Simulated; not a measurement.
# Sr8Y2Zr6O24: results and run times by method

The system is a supercell of composition Sr8Y2Zr6O24. A run at the r²SCAN level (40 atoms, 1×1×1 shifted k mesh) took 24 s, on 7 threads of an Arm Neoverse V2. Every run below took under a minute.

Starting cell: 40 atoms, edges of 8.260 Å, angles of 90°, 14.09 Å³ per atom. Relaxation of the atoms, run with an electronic-structure code. Further output: populations. Settings: plane waves to 420 eV with PAW; a 1×1×1 shifted k mesh; no spin polarisation; symmetry off. PBEsol took 38 s on 7 threads of an Arm Neoverse V2. Result: no gap.

Cell: 40 atoms, edges of 8.260 Å, angles of 90°, 14.09 Å³ per atom. Its atoms' positions may differ from those above. Single point with forces, populations and analysis of states, computed with an electronic-structure code. Settings: plane waves to 500 eV with PAW; a 1×1×1 shifted k mesh; no spin polarisation; symmetry off. r²SCAN took 24 s on 7 threads of an Arm Neoverse V2. Result: no gap, largest force 0.052 eV/Å.

The r²SCAN run was launched with `dft run in.yaml --threads 7 --pin off --max-ram 13300MiB --runs-dir r --events-out ev --progress --plain`.

Times are wall-clock times, each measured once on a host shared with other jobs, which makes it rough. The program was a development build of December 2026, and later builds may differ in speed. The 1×1×1 mesh is coarse, and a denser one would cost more. The results hold for the settings shown, and need not be converged.
